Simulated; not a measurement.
# TaCrB4 at 2 levels of theory: results, times and hardware

The system is a crystal of composition TaCrB4. A run at the r²SCAN level (6 atoms, 12×12×6 k mesh) needed 78 s, on 1 thread of an Intel Xeon 6975P-C (Granite Rapids). Every run below took under five minutes.

Cell: 6 atoms, space group P6/mmm, edges of 3.069, 3.069 and 6.259 Å, angles of 90°, 90° and 120°, 8.51 Å³ per atom. Single points with forces, stress, bands on a path, DOS, Bader charges, populations and fields on a grid, run with an electronic-structure code. Settings: a 12×12×6 k mesh; spin-polarised. Each run used 1 thread of an Intel Xeon 6975P-C (Granite Rapids).

| Method | Basis | Gap (eV) | Pressure (GPa) | Largest force (eV/Å) | Net moment (μB) | Wall time | Notes |
| --- | --- | --- | --- | --- | --- | --- | --- |
| PBE | PAW, 420 eV | none | 0.0 | 0.000 | 2.01 | 83 s | started from an earlier run |
| r²SCAN | PAW, 500 eV | none | −0.7 | 0.166 | 2.34 | 78 s |  |

No cost ratio is given, since the runs differ in settings.

The r²SCAN run was launched with `dft run input.yaml --threads 1 --pin off --max-ram 2560MiB --backend cpu --events-out ev --progress --plain --runs-dir out`.

Times are wall-clock times, each measured once on a shared host, where other jobs can slow it. The times of the program are those of a development build of December 2026. With spin, its times can include a search for a lower state. Some runs may not have reached the lowest state. The results hold for the settings shown, and need not be converged.
